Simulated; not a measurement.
# How long does r²SCAN take for AcP?

The system is a crystal of composition AcP. A run at the r²SCAN level (4 atoms, 8×8×8 k mesh) finished in 49 s, on 2 threads of an Arm Neoverse V1.

Cell: 4 atoms, space group Cmcm, edges of 6.347, 6.347 and 4.713 Å, angles of 90°, 90° and 141.9°, 29.29 Å³ per atom. Single points with forces, stress and populations, run with an electronic-structure code. Settings: plane waves to 600 eV with PAW; an 8×8×8 k mesh; no spin polarisation. Each one ran with 2 threads of an Arm Neoverse V1.

| Method | Gap (eV) | Pressure (GPa) | Largest force (eV/Å) | Wall time | Notes |
| --- | --- | --- | --- | --- | --- |
| LDA | none | −3.7 | 0.025 | 26 s |  |
| PBEsol | none | −2.5 | 0.008 | 26 s |  |
| r²SCAN | 0.05 | 0.6 | 0.062 | 49 s | also fields on a grid |

No ratio to LDA is drawn for r²SCAN, since the runs differ in settings.

The r²SCAN run was launched with `dft run input.yaml --threads 2 --pin off --max-ram 3072MiB --backend cpu --events-out ev --progress --plain --runs-dir out`.

Times are wall-clock times, each measured once on a shared host, where other jobs can slow it. The program was a development build of December 2026, and later builds may differ in speed. Gaps are read on the k mesh, which can miss the band edges. Results belong to these settings; their convergence is not shown here.
